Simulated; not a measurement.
# How long does CCSD(T) take for CH7F2NSi2?

CH7F2NSi2 (SMILES CN([SiH2]F)[SiH2]F) has 13 atoms, and is taken here as neutral and with spin multiplicity 1. A run at the CCSD(T)/def2-TZVPP level (306 basis functions) finished in 5.0 s, on one NVIDIA H100 GPU and 2 threads of an AMD EPYC 7R13 (Zen 3). Every run below took under ten seconds.

Neighbour distances include: Si–F 1.60 Å, Si–N 1.71 Å, C–N 1.47 Å, Si–H 1.48 Å. Single points, computed with an electronic-structure code. Hardware for each run: one NVIDIA H100 GPU and 2 threads of an AMD EPYC 7R13 (Zen 3).

| Method | Basis | Energy (hartree) | Correlation energy (hartree) | HOMO–LUMO gap (eV) | Dipole (D) | Wall time | Notes |
| --- | --- | --- | --- | --- | --- | --- | --- |
| PBE-D4 | def2-TZVPP (306 functions) | −875.45260 | – | 6.25 | 1.05 | 3.6 s | also forces |
| r²SCAN-D4 | def2-TZVPP (306 functions) | −875.88111 | – | 6.96 | 1.05 | 4.0 s | also forces |
| PBE0-D4 | def2-TZVPP (306 functions) | −875.52443 | – | 8.48 | – | 3.2 s |  |
| ωB97M-V | def2-TZVPP (306 functions) | −875.93359 | – | 12.44 | 1.02 | 3.8 s | also forces |
| ωB97X-V | def2-TZVPP (306 functions) | −875.88420 | – | 12.88 | – | 4.2 s |  |
| B2PLYP | def2-TZVPP (306 functions) | −875.64603 | – | – | – | 2.8 s | 14 frozen orbitals |
| MP2 | def2-QZVPP (578 functions) | −874.73471 | −1.22069 | – | – | 4.3 s | 14 frozen orbitals |
| CCSD(T) | def2-TZVPP (306 functions) | −874.69013 | −1.20972 | – | – | 5.0 s | 14 frozen orbitals |

No ratio to PBE-D4/def2-TZVPP is drawn for the higher levels, because of different settings or a GPU on a shared host.

The CCSD(T)/def2-TZVPP run was launched with `dft run in.yaml --threads 2 --pin off --events-out ev --progress --plain --max-ram 22528MiB --backend cuda --devices 0, --max-vram 18GiB`.

Each time is the wall time of a single run on a shared host, where other jobs can slow it. Other jobs may have used the GPU too. The program was a development build of December 2026, and later builds may differ in speed. Unless noted, its times include a search for a lower state from other starts. Results belong to these settings; their convergence is not shown here.
